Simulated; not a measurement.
The cost of calculations on CH2BSi

CH2BSi has 5 atoms, and is taken here with a charge of −1 and with spin multiplicity 1. A run at the CCSD(T)/def2-TZVPPD level (156 basis functions) needed 12 s, on 2 threads of an Arm Neoverse V1. Every run below took under a minute.

Neighbour distances: Si–C 1.76 Å, B–C 1.35 Å, Si–H 1.56 Å, B–H 1.18 Å. Single points, run with an electronic-structure code. Settings: def2-TZVPPD (156 functions). Each run used 2 threads of an Arm Neoverse V1.

Method     Energy (hartree)  Correlation energy (hartree)  HOMO–LUMO gap (eV)  Wall time  Notes
PBE-D4     −353.36978        –                             –                   1.6 s
r²SCAN-D4  −353.53629        –                             –                   2.7 s
B3LYP-D4   −353.64580        –                             –                   1.9 s
PBE0-D4    −353.39748        –                             3.01                1.7 s
ωB97M-V    −353.55625        –                             –                   6.0 s
CCSD(T)    −353.00121        −0.42371                      –                   12 s       7 frozen orbitals

On like hardware and at like settings, r²SCAN-D4 took about 1.6 times as long as PBE-D4, ωB97M-V about 3.6 times and CCSD(T) about 7.3 times.

The CCSD(T) run was launched with:
    dft run in.yaml --threads 2 --pin off --events-out ev --progress --plain --max-ram 4352MiB

Times are wall-clock times, each measured once on a shared host, where other jobs can slow it. The times of the program are those of a development build of December 2026. Unless noted, its times include a search for a lower state from other starts. The results hold for the settings shown, and need not be converged.
